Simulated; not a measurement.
# How long does CCSD(T) take for B3N3H12?

B3N3H12 has 18 atoms, and is taken here with a charge of +1 and with spin multiplicity 2. A run at the CCSD(T)/def2-SVP level (144 basis functions) needed 2.7 min, on 4 threads of an Arm Neoverse V1, building on an earlier run. Every run below took under five minutes.

Neighbour distances: B–N 1.59 Å, N–H 1.02 Å, B–H 1.22 to 1.23 Å. Single points, run with an electronic-structure code. Settings: unrestricted; no search from other starts. Hardware for each run: 4 threads of an Arm Neoverse V1.
- PBE-D4 (def2-TZVP, 258 functions; started from an earlier run): 6.5 s; energy −245.59182 hartree
- PBE0-D4 (def2-TZVP, 258 functions): 12 s; energy −245.61483 hartree
- B2PLYP (def2-TZVP, 258 functions; 6 frozen orbitals; started from an earlier run): 40 s; energy −245.66669 hartree
- CCSD(T) (def2-SVP, 144 functions; 6 frozen orbitals; started from an earlier run): 2.7 min; energy −244.90512 hartree, correlation energy −0.92284 hartree

No ratio to PBE-D4/def2-TZVP is drawn for PBE0-D4/def2-TZVP, B2PLYP/def2-TZVP or CCSD(T)/def2-SVP, because of different settings or a start from an earlier run.

The CCSD(T)/def2-SVP run was launched with `dft run in.yaml --threads 4 --pin off --events-out ev --progress --plain --max-ram 4787MiB`.

Times are wall-clock times, each measured once on a host shared with other jobs, which makes it rough. The program was a development build of December 2026, and later builds may differ in speed. Results belong to these settings; their convergence is not shown here.
